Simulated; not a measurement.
# How long does CCSD(T) take for SiNOF?

SiNOF (SMILES [O-][N+]#[Si]F) has 4 atoms, and is taken here as neutral and with spin multiplicity 1. A run at the CCSD(T)/def2-TZVPP level (135 basis functions) needed 11 s, on 1 thread of an Intel Xeon 6975P-C (Granite Rapids). Every run below took under a minute.

Neighbour distances: Si–F 1.64 Å, Si–N 1.73 Å, N–O 1.17 Å. Single points, computed with an electronic-structure code. Hardware for each run: 1 thread of an Intel Xeon 6975P-C (Granite Rapids).

| Method | Basis | Energy (hartree) | Correlation energy (hartree) | HOMO–LUMO gap (eV) | Dipole (D) | Wall time | Notes |
| --- | --- | --- | --- | --- | --- | --- | --- |
| PBE0 | def2-TZVPD (160 functions) | −519.00353 | – | 2.72 | 0.85 | 2.6 s | also forces |
| CCSD(T) | def2-TZVPP (135 functions) | −518.53578 | −0.82126 | – | – | 11 s | 8 frozen orbitals |

No cost ratio is given, since the runs differ in settings.

Another geometry was used too. Neighbour distances: Si–F 1.60 Å, Si–N 1.63 Å, N–O 1.22 Å. Single point, run with an electronic-structure code. Settings: def2-SVP (60 functions); no search from other starts. r²SCAN-D4 took 0.62 s on 1 thread of an Intel Xeon 6975P-C (Granite Rapids). Result: energy −518.83305 hartree.

The CCSD(T)/def2-TZVPP run was launched with `dft run input.yaml --threads 1 --pin off --max-ram 2610MiB --events-out events.jsonl --progress --plain --runs-dir runs`.

Each time is the wall time of a single run on a host shared with other jobs, which makes it rough. The times of the program are those of a development build of December 2026. Unless noted, its times include a search for a lower state from other starts. Results belong to these settings; their convergence is not shown here.
